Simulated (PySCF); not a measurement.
# How long does B3LYP take for CeN4O8?

CeN4O8 has 13 atoms, and is taken here as neutral and with spin multiplicity 1. A run at the B3LYP level (198 basis functions) finished in 18 s in PySCF, on 4 threads of an Arm Neoverse V2, building on an earlier run.

Neighbour distances: Ce–O 2.35 to 2.47 Å, Ce–N 2.88 Å, N–O 1.26 to 1.29 Å. Single points with forces, run with PySCF 2.14.0. Settings: Ce lcecp-2-SVP with ECP46, O def2-SVP, N def2-SVP (198 functions); density fitting; started from an earlier run. Each one ran with 4 threads of an Arm Neoverse V2.

| Method | Energy (hartree) | HOMO–LUMO gap (eV) | Wall time |
| --- | --- | --- | --- |
| BLYP | −858.52595 | 2.33 | 15 s |
| M06-L | −858.52100 | 2.76 | 24 s |
| HF | −853.85233 | 13.11 | 11 s |
| B3LYP | −858.59197 | 4.40 | 18 s |

No ratio to BLYP is drawn for M06-L or B3LYP, because of a start from an earlier run.

The B3LYP run was launched with `OMP_NUM_THREADS=4 python run.py`.

Each time is the wall time of a single run on a shared host, where other jobs can slow it. The results hold for the settings shown, and need not be converged.
